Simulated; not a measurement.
# The cost of calculations on PdGe

The system is a crystal of composition PdGe. A run at the r²SCAN level (4 atoms, 12×12×6 k mesh) took 25 s, on 1 thread of an Arm Neoverse V1.

Cell: 4 atoms, space group P6_3/mmc, edges of 3.720, 3.720 and 5.780 Å, angles of 90°, 90° and 120°, 17.32 Å³ per atom. Single points with forces and stress, computed with an electronic-structure code. Settings: a 12×12×6 k mesh; no spin polarisation.

| Method | Basis | Gap (eV) | Pressure (GPa) | Wall time | Hardware | Notes |
| --- | --- | --- | --- | --- | --- | --- |
| PBE | PAW, 420 eV | none | 0.0 | 57 s | 1 thread, Intel Xeon at 2.3 GHz | also bands on a path, DOS, Bader charges, populations and fields on a grid |
| r²SCAN | PAW, 500 eV | none | −3.6 | 25 s | 1 thread, Arm Neoverse V1 |  |

No ratio is drawn from the two times, since the runs differ in hardware and settings.

The r²SCAN run was launched with `dft run input.yaml --threads 1 --pin off --max-ram 2560MiB --backend cpu --events-out ev --progress --plain --runs-dir out`.

Each time is the wall time of a single run on a shared host, where other jobs can slow it. The times of the program are those of a development build of December 2026. The results hold for the settings shown, and need not be converged.
